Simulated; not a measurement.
How long does CCSD(T) take for C3H6N2OSi2?

C3H6N2OSi2 (SMILES C#C[SiH](N)O[SiH2]C#N) has 14 atoms, and is taken here as neutral and with spin multiplicity 1. A run at the CCSD(T)/def2-SVP level (150 basis functions) needed 33 s, on 4 threads of an Arm Neoverse V1. Every run below took under a minute.

Neighbour distances include: Si–O 1.65 to 1.68 Å, Si–N 1.71 Å, Si–C 1.83 to 1.87 Å, C–N 1.16 Å. Single points, computed with an electronic-structure code. Hardware for each run: 4 threads of an Arm Neoverse V1.

Method   Basis                       Energy (hartree)  Correlation energy (hartree)  Wall time  Notes
MP2      def2-TZVPP (354 functions)  −880.28018        −1.31420                      12 s       16 frozen orbitals
CCSD(T)  def2-SVP (150 functions)    −879.53841        −1.15161                      33 s       16 frozen orbitals

No ratio is drawn from the two times, since the runs differ in settings.

Another geometry was used too. Neighbour distances include: Si–O 1.61 to 1.63 Å, Si–N 1.72 Å, Si–C 1.85 to 1.87 Å, C–N 1.15 Å. Single point, computed with an electronic-structure code. Settings: def2-SVP (150 functions); no search from other starts. r²SCAN-D4 took 2.0 s on 4 threads of an Arm Neoverse V1. Result: energy −881.04755 hartree.

The CCSD(T)/def2-SVP run was launched with:
    dft run input.yaml --threads 4 --pin off --max-ram 7830MiB --events-out events.jsonl --progress --plain --runs-dir runs

Times are wall-clock times, each measured once on a host shared with other jobs, which makes it rough. The program was a development build of December 2026, and later builds may differ in speed. Unless noted, its times include a search for a lower state from other starts. Results belong to these settings; their convergence is not shown here.
